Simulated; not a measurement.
# The cost of calculations on C4H12Si2

C4H12Si2 (SMILES [SiH3]C1([SiH3])CCC1) has 18 atoms, and is taken here as neutral and with spin multiplicity 1. A run at the CCSD(T)/def2-SVP level (152 basis functions) finished in 73 s, on 2 threads of an Intel Xeon at 2.5 GHz (Skylake/Cascade Lake).

Neighbour distances: Si–C 1.88 Å, C–C 1.54 to 1.56 Å, Si–H 1.50 Å, C–H 1.10 Å. Single points, computed with an electronic-structure code. Each run used 2 threads of an Intel Xeon at 2.5 GHz (Skylake/Cascade Lake).

| Method | Basis | Energy (hartree) | Correlation energy (hartree) | Wall time | Notes |
| --- | --- | --- | --- | --- | --- |
| MP2 | def2-TZVPP (376 functions) | −737.30488 | −0.94520 | 53 s | 14 frozen orbitals |
| CCSD(T) | def2-SVP (152 functions) | −736.87320 | −0.88494 | 73 s | 14 frozen orbitals |

No ratio is drawn from the two times, since the runs differ in settings.

Another geometry was used too. Neighbour distances: Si–C 1.90 Å, C–C 1.53 to 1.55 Å, Si–H 1.46 to 1.47 Å, C–H 1.09 Å. Single point, computed with an electronic-structure code. Settings: def2-SVP (152 functions); no search from other starts. r²SCAN-D4 took 7.2 s on 2 threads of an Intel Xeon at 2.5 GHz (Skylake/Cascade Lake). Result: energy −738.13769 hartree, HOMO–LUMO gap 6.95 eV.

The CCSD(T)/def2-SVP run was launched with `dft run input.yaml --threads 2 --pin off --max-ram 5220MiB --events-out events.jsonl --progress --plain --runs-dir runs`.

Each time is the wall time of a single run on a shared host, where other jobs can slow it. The program was a development build of December 2026, and later builds may differ in speed. Unless noted, its times include a search for a lower state from other starts. Results belong to these settings; their convergence is not shown here.
